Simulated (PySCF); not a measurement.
# C2H3F4NSi: results and run times by method

C2H3F4NSi (SMILES F[SiH2]N=CC(F)(F)F) has 11 atoms, and is taken here as neutral and with spin multiplicity 1. An NMR calculation at the CAM-B3LYP/pcSseg-1 level (158 basis functions) needed 23 s in PySCF, on 1 thread of an Arm Neoverse V1. Every run below took under a minute.

Neighbour distances include: Si–F 1.62 Å, Si–N 1.74 Å, C–F 1.33 Å, C–N 1.25 Å. NMR calculations, run with PySCF 2.14.0 (with in-house routines). Settings: pcSseg-1 (158 functions); density fitting. Each run used 1 thread of an Arm Neoverse V1.
- LDA: 18 s; mean C shielding 31.7 ppm, mean H shielding 24.13 ppm, HOMO–LUMO gap 3.33 eV
- BP86: 22 s; mean C shielding 36.3 ppm, mean H shielding 24.82 ppm, HOMO–LUMO gap 3.48 eV
- CAM-B3LYP: 23 s; mean C shielding 38.7 ppm, mean H shielding 25.17 ppm, HOMO–LUMO gap 8.64 eV
- mPW1PW91: 17 s; mean C shielding 42.1 ppm, mean H shielding 25.05 ppm, HOMO–LUMO gap 6.01 eV
- ωB97X-D: 22 s; mean C shielding 42.5 ppm, mean H shielding 25.19 ppm, HOMO–LUMO gap 9.76 eV

At the same numerical settings on the same kind of machine, ωB97X-D took about 1.2 times as long as LDA.

Each time is the wall time of a single run on a host shared with other jobs, which makes it rough. The results hold for the settings shown, and need not be converged.
